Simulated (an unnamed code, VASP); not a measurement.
The cost of calculations on In6Al6Sb12

The system is an interface cell of composition In6Al6Sb12. A run at the HSE06 level (24 atoms, 4×4×1 k mesh) took 82 s in the unnamed code, on one NVIDIA H100 GPU and 4 threads of an AMD EPYC 7R13 (Zen 3).

Cell: 24 atoms, edges of 4.354, 4.354 and 39.101 Å, angles of 90°. Single points with forces, populations, fields on a grid and analysis of states, run with the unnamed code. Settings: a 4×4×1 k mesh; no spin polarisation. Each run used one NVIDIA H100 GPU and 4 threads of an AMD EPYC 7R13 (Zen 3).

Method  Basis        Gap (eV)  Largest force (eV/Å)  Wall time
r²SCAN  PAW, 500 eV  0.74      0.078                 17 s
HSE06   PAW, 420 eV  1.00      0.053                 82 s

No ratio is drawn from the two times, since the runs differ in settings.

Another structure of this composition: 24 atoms, edges of 4.610, 4.610 and 36.784 Å, angles of 90°. Single point with forces and stress, run with VASP 6.6.1. Settings: plane waves to 400 eV with PAW (Al, In_d, Sb); a 6×6×1 k mesh; no spin polarisation. PBEsol result: gap 0.16 eV, largest force 0.021 eV/Å.

The HSE06 run was launched with:
    dft run in.yaml --threads 4 --pin off --max-ram 61750MiB --runs-dir r --events-out ev --progress --plain --backend cuda --devices 0, --max-vram 37GiB

Times are wall-clock times, each measured once on a host shared with other jobs, which makes it rough. Other jobs may have used the GPU too. The times of the unnamed code are those of a development build of December 2026. Gaps lie between the cell's highest filled and lowest empty level on the k mesh. Results belong to these settings; their convergence is not shown here.
